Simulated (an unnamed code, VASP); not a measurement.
The cost of calculations on Lu4

The system is a slab of composition Lu4. A relaxation of the atoms at the r²SCAN level (4 atoms, 12×12×1 k mesh) finished in 58 s in the unnamed code, on 4 threads of an Arm Neoverse V2.

Starting cell: 4 atoms, edges of 3.506, 3.506 and 21.213 Å, angles of 90°, 90° and 120°. Relaxation of the atoms, computed with VASP 6.6.1. Settings: plane waves to 520 eV with PAW (Lu); an 11×11×1 k mesh; no spin polarisation; PBE. Result: no gap.

Another structure of this composition, at the start: 4 atoms, edges of 3.505, 3.505 and 23.176 Å, angles of 90°, 90° and 120°. Relaxation of the atoms, run with the unnamed code. Further output: fields on a grid. Settings: plane waves to 500 eV with PAW; a 12×12×1 k mesh; no spin polarisation. r²SCAN took 58 s on 4 threads of an Arm Neoverse V2. Result: no gap.

The r²SCAN run was launched with:
    dft run input.yaml --threads 4 --pin off --max-ram 10240MiB --backend cpu --events-out ev --progress --plain --runs-dir out

Times are wall-clock times, each measured once on a host shared with other jobs, which makes it rough. The unnamed code was a development build of December 2026, and later builds may differ in speed. The results hold for the settings shown, and need not be converged.
